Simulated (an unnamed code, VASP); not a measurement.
# The cost of calculations on Zr3Co2Si4O5

The system is an interface cell of composition Zr3Co2Si4O5. A relaxation of the atoms at the r²SCAN+rVV10 level (14 atoms, 12×12×1 k mesh) needed 3.4 min in the unnamed code, on 4 threads of an Arm Neoverse V2.

Starting cell: 14 atoms, edges of 3.591, 3.591 and 25.317 Å, angles of 90°, 90° and 120°. Relaxation of the atoms, computed with the unnamed code. Further output: fields on a grid. Settings: plane waves to 500 eV with PAW (an earlier set); a 12×12×1 k mesh; no spin polarisation. r²SCAN+rVV10 took 3.4 min on 4 threads of an Arm Neoverse V2. Result: no gap.

Another structure of this composition, at the start: 14 atoms, edges of 3.554, 3.554 and 25.569 Å, angles of 90°, 90° and 120°. Relaxation of the atoms, run with VASP 6.6.1. Settings: plane waves to 520 eV with PAW (Co, O, Si, Zr_sv); an 8×8×1 k mesh; no spin polarisation; LDA. Result: no gap.

The r²SCAN+rVV10 run was launched with `dft run input.yaml --threads 4 --pin off --max-ram 11264MiB --backend cpu --events-out ev --progress --plain --runs-dir out`.

Times are wall-clock times, each measured once on a shared host, where other jobs can slow it. The unnamed code was a development build of December 2026, and later builds may differ in speed. The results hold for the settings shown, and need not be converged.
